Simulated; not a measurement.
What HF and r²SCAN cost for C2H7P

C2H7P has 10 atoms, and is taken here with a charge of +1 and with spin multiplicity 2. A run at the r²SCAN-D4/def2-SVP level (81 basis functions) needed 2.3 s, on 2 threads of an Arm Neoverse V1. Every run below took under ten seconds.

Neighbour distances: C–P 1.82 Å, C–C 1.29 Å, P–H 1.37 Å, C–H 1.06 to 1.10 Å. No bond of normal length joins C2H5P, H and H, which come within 0.80 Å. Single points, computed with an electronic-structure code. Settings: unrestricted. Each run used 2 threads of an Arm Neoverse V1.

Method     Basis                    Energy (hartree)  Wall time  Notes
r²SCAN-D4  def2-SVP (81 functions)  −421.09847        2.3 s      no search from other starts
HF         STO-3G (26 functions)    −415.44275        0.12 s

No cost ratio is given, since the runs differ in settings. ⟨S²⟩ of the unrestricted determinant reaches 1.04, against 0.75 for a pure spin state.

The r²SCAN-D4/def2-SVP run was launched with:
    dft run input.yaml --threads 2 --pin off --max-ram 4350MiB --events-out events.jsonl --progress --plain --runs-dir runs

Times are wall-clock times, each measured once on a shared host, where other jobs can slow it. The times of the program are those of a development build of December 2026. Unless noted, its times include a search for a lower state from other starts. Results belong to these settings; their convergence is not shown here.
